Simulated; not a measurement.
The cost of calculations on C8H11N

C8H11N (SMILES [H]N=CC1=CC2CC(C1)C2) has 20 atoms, and is taken here as neutral and with spin multiplicity 1. A run at the r²SCAN-D4/def2-SVP level (181 basis functions) took 2.1 s, on 4 threads of an AMD EPYC 7R43 (Zen 3).

Neighbour distances: C–N 1.26 Å, C–C 1.34 to 1.54 Å, N–H 1.02 Å, C–H 1.08 to 1.10 Å. Single points, computed with an electronic-structure code. Each one ran with 4 threads of an AMD EPYC 7R43 (Zen 3).

Method     Basis                     Energy (hartree)  Wall time  Notes
r²SCAN-D4  def2-SVP (181 functions)  −365.68118        2.1 s      no search from other starts
HF         STO-3G (56 functions)     −359.33107        0.32 s

No cost ratio is given, since the runs differ in settings.

The r²SCAN-D4/def2-SVP run was launched with:
    dft run input.yaml --threads 4 --pin off --max-ram 8700MiB --events-out events.jsonl --progress --plain --runs-dir runs

Each time is the wall time of a single run on a host shared with other jobs, which makes it rough. The program was a development build of December 2026, and later builds may differ in speed. Unless noted, its times include a search for a lower state from other starts. Results belong to these settings; their convergence is not shown here.
